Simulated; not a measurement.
# Timings for ZrGeN4H12O: PBE, CCSD(T) and more

ZrGeN4H12O has 19 atoms, and is taken here as neutral and with spin multiplicity 1. A run at the CCSD(T)/def2-SVP level (179 basis functions) finished in 64 s, on 8 threads of an Intel Xeon Platinum 8488C (Sapphire Rapids). Every run below took under five minutes.

Neighbour distances include: Zr–Ge 3.67 Å, Zr–O 2.33 Å, Zr–N 2.03 to 2.21 Å, Ge–O 1.79 Å. The geometry comes from a search for a transition state. Single points, run with an electronic-structure code. Settings: core potential. Each one ran with 8 threads of an Intel Xeon Platinum 8488C (Sapphire Rapids).

| Method | Basis | Energy (hartree) | Dipole (D) | Wall time | Notes |
| --- | --- | --- | --- | --- | --- |
| LDA | def2-TZVPP | −2420.17296 | 0.96 | 2.3 s | also forces |
| PBE-D4 | def2-TZVPP | −2425.18955 | 0.92 | 3.2 s | also forces |
| B97M-V | def2-TZVPP | −2425.39591 | 0.91 | 9.5 s | also forces |
| r²SCAN-D4 | def2-TZVPP | −2425.69425 | 0.94 | 5.2 s | also forces |
| B3LYP-D4 | def2-TZVPP | −2425.93492 | 0.96 | 7.3 s | also forces |
| PBE0-D4 | def2-TZVPP | −2425.22585 | 0.97 | 7.2 s | also forces |
| ωB97M-V | def2-TZVPP | −2425.50370 | 1.00 | 14 s | also forces |
| PBE-QIDH | def2-TZVPP | −2424.79347 | – | 9.7 s |  |
| MP2 | def2-TZVPP | −2423.61760 | – | 7.4 s |  |
| CCSD(T) | def2-SVP (179 functions) | −2422.70061 | – | 64 s |  |

With matching settings and hardware, r²SCAN-D4/def2-TZVPP took about 1.6 times as long as PBE-D4/def2-TZVPP, and ωB97M-V/def2-TZVPP about 4.4 times. No ratio to PBE-D4/def2-TZVPP is drawn for PBE-QIDH/def2-TZVPP, MP2/def2-TZVPP or CCSD(T)/def2-SVP, since the runs differ in settings.

The CCSD(T)/def2-SVP run was launched with `dft run input.yaml --threads 8 --pin off --max-ram 18432MiB --backend cpu --events-out ev --progress --plain --runs-dir out`.

Times are wall-clock times, each measured once on a shared host, where other jobs can slow it. The times of the program are those of a development build of December 2026. Unless noted, its times include a search for a lower state from other starts. Results belong to these settings; their convergence is not shown here.
